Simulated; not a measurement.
# The cost of calculations on Cu12Si16

The system is an interface cell of composition Cu12Si16. A run at the HSE06 level (28 atoms, 4×4×1 k mesh) finished in 3.2 min, on 8 threads of an Intel Xeon Platinum 8259CL (Cascade Lake), building on an earlier run. Every run below took under five minutes.

Cell: 28 atoms, edges of 3.840, 3.840 and 30.971 Å, angles of 90°. Single points, run with an electronic-structure code. Settings: plane waves to 420 eV with PAW; no spin polarisation. Each run used 8 threads of an Intel Xeon Platinum 8259CL (Cascade Lake).
- LDA (8×8×1 mesh): 17 s; no gap
- PBE (8×8×1 mesh): 17 s; no gap
- HSE06 (4×4×1 mesh; started from an earlier run): 3.2 min; no gap

No ratio to PBE is drawn for HSE06, since the runs differ in settings.

The HSE06 run was launched with `dft run input.yaml --threads 8 --pin off --max-ram 23552MiB --backend cpu --events-out ev --progress --plain --runs-dir out`.

Times are wall-clock times, each measured once on a shared host, where other jobs can slow it. The program was a development build of December 2026, and later builds may differ in speed. Results belong to these settings; their convergence is not shown here.
